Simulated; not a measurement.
# CH3BSSi: results and run times by method

CH3BSSi has 7 atoms, and is taken here as neutral and with spin multiplicity 1. A run at the CCSD(T)/def2-TZVPP level (188 basis functions) needed 40 s, on 2 threads of an Arm Neoverse V2. Every run below took under a minute.

Neighbour distances include: Si–S 2.33 Å, C–S 1.83 Å, Si–C 1.74 Å, B–C 1.49 Å. Single points, run with an electronic-structure code. Settings: def2-TZVPP (188 functions). Hardware for each run: 2 threads of an Arm Neoverse V2.

| Method | Energy (hartree) | Correlation energy (hartree) | HOMO–LUMO gap (eV) | Wall time | Notes |
| --- | --- | --- | --- | --- | --- |
| PBE-D4 | −752.01100 | – | – | 2.2 s |  |
| r²SCAN-D4 | −752.31922 | – | – | 5.0 s |  |
| B3LYP-D4 | −752.47097 | – | – | 2.7 s |  |
| PBE0-D4 | −752.07448 | – | 4.73 | 3.1 s |  |
| ωB97M-V | −752.34580 | – | – | 9.5 s |  |
| CCSD(T) | −751.33445 | −0.60744 | – | 40 s | 12 frozen orbitals |

On like hardware and at like settings, r²SCAN-D4 took about 2.3 times as long as PBE-D4, ωB97M-V about 4.4 times and CCSD(T) about 18 times.

The CCSD(T) run was launched with `dft run in.yaml --threads 2 --pin off --events-out ev --progress --plain --max-ram 4352MiB`.

Each time is the wall time of a single run on a shared host, where other jobs can slow it. The program was a development build of December 2026, and later builds may differ in speed. Unless noted, its times include a search for a lower state from other starts. The results hold for the settings shown, and need not be converged.
